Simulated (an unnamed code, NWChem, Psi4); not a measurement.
# CH4BI: results and run times by method

CH4BI has 7 atoms, and is taken here as neutral and with spin multiplicity 1. A run at the CCSD(T)/def2-TZVPP level (168 basis functions) needed 57 s in the unnamed code, on 2 threads of an Arm Neoverse V1.

Neighbour distances: B–I 2.12 Å, B–C 1.55 Å, C–H 1.09 to 1.10 Å, B–H 1.19 Å. Single points, computed with the unnamed code. Settings: def2-TZVPP (168 functions); core potential. Each one ran with 2 threads of an Arm Neoverse V1.

| Method | Energy (hartree) | Correlation energy (hartree) | HOMO–LUMO gap (eV) | Wall time | Notes |
| --- | --- | --- | --- | --- | --- |
| PBE-D4 | −363.00202 | – | – | 1.8 s |  |
| r²SCAN-D4 | −363.18812 | – | – | 3.4 s |  |
| B3LYP-D4 | −363.22831 | – | – | 2.4 s |  |
| PBE0-D4 | −363.04433 | – | 5.76 | 2.4 s |  |
| ωB97M-V | −363.05404 | – | – | 8.5 s |  |
| CCSD(T) | −362.38613 | −0.79519 | – | 57 s | 6 frozen orbitals |

On like hardware and at like settings, r²SCAN-D4 took about 1.9 times as long as PBE-D4, ωB97M-V about 4.8 times and CCSD(T) about 32 times.

Neighbour distances: B–I 2.12 Å, B–C 1.55 Å, C–H 1.09 to 1.10 Å, B–H 1.19 Å. Single points, run with NWChem 7.3.0. Each run used 1 thread of an Intel Xeon 6975P-C (Granite Rapids).

| Method | Basis | Energy (hartree) | HOMO–LUMO gap (eV) | Dipole (D) | Notes |
| --- | --- | --- | --- | --- | --- |
| PBE | 3-21G (57 functions) | −6954.32138 | 3.73 | 1.38 | also forces |
| HF | def2-SVP (74 functions) | −361.51110 | 11.87 | 1.82 | core potential; also forces |
| B3LYP | def2-SVP (74 functions) | −363.13545 | 5.32 | 1.43 | core potential; also forces |
| B2PLYP | STO-3G (41 functions) | −6916.81524 | – | – | 20 frozen orbitals |

No ratio to PBE/3-21G is drawn for B3LYP/def2-SVP or B2PLYP/STO-3G, since the runs differ in settings.

The geometry is the same as just above. Single points, run with Psi4 1.11. Settings: def2-SVPD (107 functions); core potential.

| Method | Energy (hartree) | HOMO–LUMO gap (eV) | Dipole (D) | Hardware | Notes |
| --- | --- | --- | --- | --- | --- |
| PBE | −362.91988 | 3.67 | 1.32 | 1 thread, Intel Xeon 6975P-C (Granite Rapids) | also forces |
| r²SCAN | −363.10712 | 4.25 | 1.47 | 1 thread, AMD EPYC 7R43 (Zen 3) | also forces |
| PBE0 | −362.96439 | 5.71 | 1.46 | 1 thread, AMD EPYC 7R43 (Zen 3) |  |

No ratio to PBE is drawn for r²SCAN or PBE0, since the runs differ in hardware and settings.

The CCSD(T)/def2-TZVPP run was launched with `dft run in.yaml --threads 2 --pin off --events-out ev --progress --plain --max-ram 4352MiB`.

Times are wall-clock times, each measured once on a shared host, where other jobs can slow it. The times of the unnamed code are those of a development build of December 2026. Unless noted, its times include a search for a lower state from other starts. The results hold for the settings shown, and need not be converged.
